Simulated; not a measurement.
# Ag13Cl4 at 7 levels of theory: results, times and hardware

Ag13Cl4 has 17 atoms, and is taken here with a charge of −1 and with spin multiplicity 1. A run at the RPA@PBE/def2-SVP level (475 basis functions) finished in 26 s, on one NVIDIA H100 GPU and 2 threads of an AMD EPYC 7R13 (Zen 3), building on an earlier run. Every run below took under five minutes.

Neighbour distances: Ag–Ag 2.71 to 3.13 Å, Ag–Cl 2.36 Å. Single points, computed with an electronic-structure code. Settings: no search from other starts; core potential; started from an earlier run. Hardware for each run: one NVIDIA H100 GPU and 2 threads of an AMD EPYC 7R13 (Zen 3).

| Method | Basis | Energy (hartree) | Correlation energy (hartree) | HOMO–LUMO gap (eV) | Wall time | Notes |
| --- | --- | --- | --- | --- | --- | --- |
| PBE-D4 | def2-SVP (475 functions) | −3750.93705 | – | 0.25 | 9.5 s | density fitting |
| r²SCAN-D4 | def2-TZVP (668 functions) | −3753.15722 | – | 0.35 | 25 s | density fitting; also forces |
| B3LYP-D4 | def2-TZVP (668 functions) | −3753.35002 | – | 0.98 | 17 s | density fitting |
| PBE0-D4 | def2-SVP (475 functions) | −3750.81211 | – | 1.17 | 12 s | density fitting |
| MP2 | def2-SVP (475 functions) | −3742.52720 | −5.56031 | – | 25 s | 20 frozen orbitals |
| RPA@PBE | def2-SVP (475 functions) | −3743.98263 | −7.39259 | – | 26 s | 20 frozen orbitals |

No ratio to PBE-D4/def2-SVP is drawn for the higher levels, because of different settings or a start from an earlier run. A busy host probably lengthened several of these runs.

Another geometry was used too. Neighbour distances: Ag–Ag 2.47 to 3.28 Å, Ag–Cl 2.08 to 2.58 Å. The geometry need not be a minimum. Single point with forces, computed with an electronic-structure code. Settings: def2-mTZVP (517 functions); no search from other starts; density fitting; core potential. PBE0-DH (20 frozen orbitals) took 64 s on one NVIDIA H100 GPU and 2 threads of an AMD EPYC 7R13 (Zen 3). Result: energy −3750.52824 hartree.

The RPA@PBE/def2-SVP run was launched with `dft run in.yaml --threads 2 --pin off --events-out ev --progress --plain --max-ram 20480MiB --backend cuda --devices 0, --max-vram 18GiB`.

Times are wall-clock times, each measured once on a shared host, where other jobs can slow it. Other jobs may have used the GPU too. The times of the program are those of a development build of December 2026. The results hold for the settings shown, and need not be converged.
